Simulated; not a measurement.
# What PBEsol and HSE06 cost for HfAl31As32

The system is a supercell of composition HfAl31As32. A run at the HSE06 level (64 atoms, 1×1×1 shifted k mesh) took 99 s, on one NVIDIA GB300 GPU and 8 threads of an Arm Neoverse V2.

Cell: 64 atoms, edges of 11.348 Å, angles of 90°, 22.83 Å³ per atom. Single point with forces, populations and analysis of states, computed with an electronic-structure code. Settings: plane waves to 420 eV with PAW; a 1×1×1 shifted k mesh; spin-polarised; symmetry off. HSE06 took 99 s on one NVIDIA GB300 GPU and 8 threads of an Arm Neoverse V2. Result: largest force 0.318 eV/Å.

At one k point in this cell, the results of HSE06 may be off.

Starting cell: 64 atoms, edges of 11.348 Å, angles of 90°, 22.83 Å³ per atom. Its atoms' positions may differ from those above. Relaxation of the atoms, run with an electronic-structure code. Further output: populations. Settings: plane waves to 420 eV with PAW; a 1×1×1 shifted k mesh; spin-polarised; symmetry off. PBEsol took 13 s on one NVIDIA GB300 GPU and 8 threads of an Arm Neoverse V2. Result: gap 0.08 eV, net moment 1.00 μB.

The HSE06 run was launched with `dft run in.yaml --threads 8 --pin off --max-ram 118750MiB --runs-dir r --events-out ev --progress --plain --backend cuda --devices 0,`.

Each time is the wall time of a single run on a host shared with other jobs, which makes it rough. Other jobs may have used the GPU too. The program was a development build of December 2026, and later builds may differ in speed. With spin, its times can include a search for a lower state. Gaps lie between the cell's highest filled and lowest empty level on the k mesh. The results hold for the settings shown, and need not be converged.
